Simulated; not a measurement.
Al2NH2F2: results and run times by method

Al2NH2F2 (SMILES [F][Al][NH][AlH][F]) has 7 atoms, and is taken here as neutral and with spin multiplicity 2. A run at the MP2/def2-TZVPP level (205 basis functions) finished in 8.4 s, on 2 threads of an Intel Xeon Platinum 8259CL (Cascade Lake). Every run below took under a minute.

Neighbour distances: Al–F 1.67 Å, Al–N 1.79 Å, Al–H 1.57 Å, N–H 1.02 Å. Single points, computed with an electronic-structure code. Settings: unrestricted. Each one ran with 2 threads of an Intel Xeon Platinum 8259CL (Cascade Lake).

Method   Basis                       Energy (hartree)  Correlation energy (hartree)  Dipole (D)  Wall time  Notes
PBE0     def2-TZVPD (221 functions)  −740.33439        –                             2.12        17 s       also forces
MP2      def2-TZVPP (205 functions)  −739.50698        −0.84077                      –           8.4 s      13 frozen orbitals
CCSD(T)  def2-SVP (88 functions)     −738.84186        −0.67563                      –           15 s       13 frozen orbitals

No ratio to PBE0/def2-TZVPD is drawn for MP2/def2-TZVPP or CCSD(T)/def2-SVP, since the runs differ in settings.

Another geometry was used too. Neighbour distances: Al–F 1.65 to 1.67 Å, Al–N 1.80 to 1.82 Å, Al–H 1.51 Å, N–H 1.02 Å. Single point, computed with an electronic-structure code. Settings: def2-SVP (88 functions); unrestricted; no search from other starts. r²SCAN-D4 took 3.6 s on 2 threads of an Intel Xeon Platinum 8259CL (Cascade Lake). Result: energy −740.14758 hartree.

The MP2/def2-TZVPP run was launched with:
    dft run input.yaml --threads 2 --pin off --max-ram 4350MiB --events-out events.jsonl --progress --plain --runs-dir runs

Each time is the wall time of a single run on a shared host, where other jobs can slow it. The program was a development build of December 2026, and later builds may differ in speed. Unless noted, its times include a search for a lower state from other starts. The results hold for the settings shown, and need not be converged.
